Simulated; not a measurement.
How long does r²SCAN take for Ga16BiSb15?

The system is a periodic cell of composition Ga16BiSb15. A run at the r²SCAN level (32 atoms, 4×4×4 k mesh) finished in 37 s, on 8 threads of an Intel Xeon 6975P-C (Granite Rapids).

Cell: 32 atoms, space group I-43m, edges of 10.609 Å, angles of 109.5°, 28.72 Å³ per atom. Single points with forces, stress and bands on a path, run with an electronic-structure code. Settings: a 4×4×4 k mesh; no spin polarisation. Hardware for each run: 8 threads of an Intel Xeon 6975P-C (Granite Rapids).

Method  Basis        Gap (eV)  Pressure (GPa)  Largest force (eV/Å)  Wall time
PBEsol  PAW, 420 eV  none      0.0             0.001                 26 s
r²SCAN  PAW, 500 eV  0.35      0.5             0.008                 37 s

No ratio is drawn from the two times, since the runs differ in settings.

The r²SCAN run was launched with:
    dft run input.yaml --threads 8 --pin off --max-ram 22528MiB --backend cpu --events-out ev --progress --plain --runs-dir out

Each time is the wall time of a single run on a shared host, where other jobs can slow it. The program was a development build of December 2026, and later builds may differ in speed. Gaps are read on the k mesh, which can miss the band edges. Results belong to these settings; their convergence is not shown here.
